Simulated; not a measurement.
# What r²SCAN and PBE0 cost for Si2HO3F

Si2HO3F has 7 atoms, and is taken here as neutral and with spin multiplicity 3, which need not be its ground state. A run at the PBE0/def2-TZVPD level (255 basis functions) finished in 2.6 min, on 1 thread of an Arm Neoverse V2. Every run below took under five minutes.

Neighbour distances: Si–Si 2.42 Å, Si–F 1.62 Å, Si–O 1.54 to 1.71 Å, Si–H 1.47 Å. Single point, computed with an electronic-structure code. Settings: def2-TZVPD (255 functions); unrestricted. PBE0 took 2.6 min on 1 thread of an Arm Neoverse V2. Result: energy −904.75526 hartree.

Another geometry was used too. Neighbour distances: Si–Si 2.40 Å, Si–F 1.59 Å, Si–O 1.50 to 1.68 Å, Si–H 1.43 Å. Single point, run with an electronic-structure code. Settings: def2-SVP (97 functions); unrestricted; no search from other starts. r²SCAN-D4 took 11 s on 1 thread of an Arm Neoverse V2. Result: energy −904.47022 hartree.

The PBE0/def2-TZVPD run was launched with `dft run input.yaml --threads 1 --pin off --max-ram 2610MiB --events-out events.jsonl --progress --plain --runs-dir runs`.

Times are wall-clock times, each measured once on a shared host, where other jobs can slow it. The times of the program are those of a development build of December 2026. Unless noted, its times include a search for a lower state from other starts. The results hold for the settings shown, and need not be converged.
